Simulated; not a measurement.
# AlSi23C24 at 2 levels of theory: results, times and hardware

The system is a supercell of composition AlSi23C24 with a charge of −1 per cell. A run at the r²SCAN level (48 atoms, 4×4×2 k mesh) needed 3.1 min, on 1 thread of an Arm Neoverse V1.

Starting cell: 48 atoms, edges of 6.190, 6.190 and 15.170 Å, angles of 90°, 90° and 120°, 10.49 Å³ per atom. Relaxation of the atoms, computed with an electronic-structure code. Further output: populations, fields on a grid and field gradients. Settings: plane waves to 420 eV with PAW; a 4×4×2 k mesh; no spin polarisation. PBE took 4.2 min on 1 thread of an Arm Neoverse V1. Result: gap 1.44 eV.

Cell: 48 atoms, edges of 6.190, 6.190 and 15.170 Å, angles of 90°, 90° and 120°, 10.49 Å³ per atom. Its atoms' positions may differ from those above. Single point with forces, stress, populations, fields on a grid and field gradients, computed with an electronic-structure code. Settings: plane waves to 500 eV with PAW; a 4×4×2 k mesh; no spin polarisation. r²SCAN took 3.1 min on 1 thread of an Arm Neoverse V1. Result: gap 1.79 eV, largest force 0.056 eV/Å.

The r²SCAN run was launched with `dft run input.yaml --threads 1 --pin off --max-ram 3072MiB --backend cpu --events-out ev --progress --plain --runs-dir out`.

Each time is the wall time of a single run on a host shared with other jobs, which makes it rough. The program was a development build of December 2026, and later builds may differ in speed. Gaps lie between the cell's highest filled and lowest empty level on the k mesh. Results belong to these settings; their convergence is not shown here.
